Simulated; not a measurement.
# The cost of calculations on GaHSO

GaHSO (SMILES [OH+]1[S+]=[Ga-2]1) has 4 atoms, and is taken here as neutral and with spin multiplicity 1. A geometry optimisation at the PBE0/def2-TZVP level (122 basis functions) took 51 s, on 1 thread of an Arm Neoverse V1.

Neighbour distances: Ga–S 2.38 Å, Ga–O 2.14 Å, S–O 1.81 Å, O–H 0.96 Å. Single points, run with an electronic-structure code. Each one ran with 2 threads of an Arm Neoverse V1.

| Method | Basis | Energy (hartree) | Wall time | Notes |
| --- | --- | --- | --- | --- |
| r²SCAN-D4 | def2-SVP (69 functions) | −2398.35894 | 1.7 s | no search from other starts |
| HF | STO-3G (33 functions) | −2368.39502 | 1.3 s |  |

No ratio is drawn from the two times, since the runs differ in settings.

Neighbour distances at the start: Ga–S 2.38 Å, Ga–O 2.14 Å, S–O 1.81 Å, O–H 0.96 Å. Geometry optimisation, run with an electronic-structure code. Settings: def2-TZVP (122 functions). PBE0 took 51 s on 1 thread of an Arm Neoverse V1. Result: energy −2398.44192 hartree, dipole 0.75 D.

The PBE0/def2-TZVP run was launched with `dft run in.yaml --threads 1 --pin off --events-out ev --progress --plain --max-ram 2176MiB`.

Times are wall-clock times, each measured once on a shared host, where other jobs can slow it. The times of the program are those of a development build of December 2026. Unless noted, its times include a search for a lower state from other starts. The results hold for the settings shown, and need not be converged.
